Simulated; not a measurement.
The cost of calculations on C2H6GeTe

C2H6GeTe (SMILES C=[C]([GeH3])[TeH]) has 10 atoms, and is taken here as neutral and with spin multiplicity 1. A run at the CCSD(T)/def2-TZVPP level (244 basis functions) finished in 5.1 min, on 4 threads of an Arm Neoverse V1.

Neighbour distances include: C–Te 2.11 Å, Ge–C 1.94 Å, C–C 1.33 Å, Te–H 1.66 Å. Single points, run with an electronic-structure code. Settings: core potential. Each run used 4 threads of an Arm Neoverse V1.

Method     Basis                       Energy (hartree)  Correlation energy (hartree)  HOMO–LUMO gap (eV)  Dipole (D)  Wall time  Notes
PBE-D4     def2-TZVPP (244 functions)  −2424.40412       –                             3.48                0.47        3.1 s      also forces
r²SCAN-D4  def2-TZVPP (244 functions)  −2424.87949       –                             3.86                0.55        6.5 s      also forces
PBE0-D4    def2-TZVPP (244 functions)  −2424.48699       –                             5.30                –           4.0 s
ωB97M-V    def2-TZVPP (244 functions)  −2424.63644       –                             9.21                0.58        16 s       also forces
ωB97X-V    def2-TZVPP (244 functions)  −2424.60264       –                             9.48                –           11 s
B2PLYP     def2-TZVPP (244 functions)  −2424.21020       –                             –                   –           8.0 s      15 frozen orbitals
MP2        def2-QZVPP (465 functions)  −2423.13054       −1.50342                      –                   –           29 s       15 frozen orbitals
CCSD(T)    def2-TZVPP (244 functions)  −2422.68256       −1.10304                      –                   –           5.1 min    15 frozen orbitals

On like hardware and at like settings, r²SCAN-D4/def2-TZVPP took about 2.1 times as long as PBE-D4/def2-TZVPP, and ωB97M-V/def2-TZVPP about 5.1 times. No ratio to PBE-D4/def2-TZVPP is drawn for the other higher levels, since the runs differ in settings.

The CCSD(T)/def2-TZVPP run was launched with:
    dft run in.yaml --threads 4 --pin off --events-out ev --progress --plain --max-ram 10444MiB

Times are wall-clock times, each measured once on a shared host, where other jobs can slow it. The program was a development build of December 2026, and later builds may differ in speed. Unless noted, its times include a search for a lower state from other starts. The results hold for the settings shown, and need not be converged.
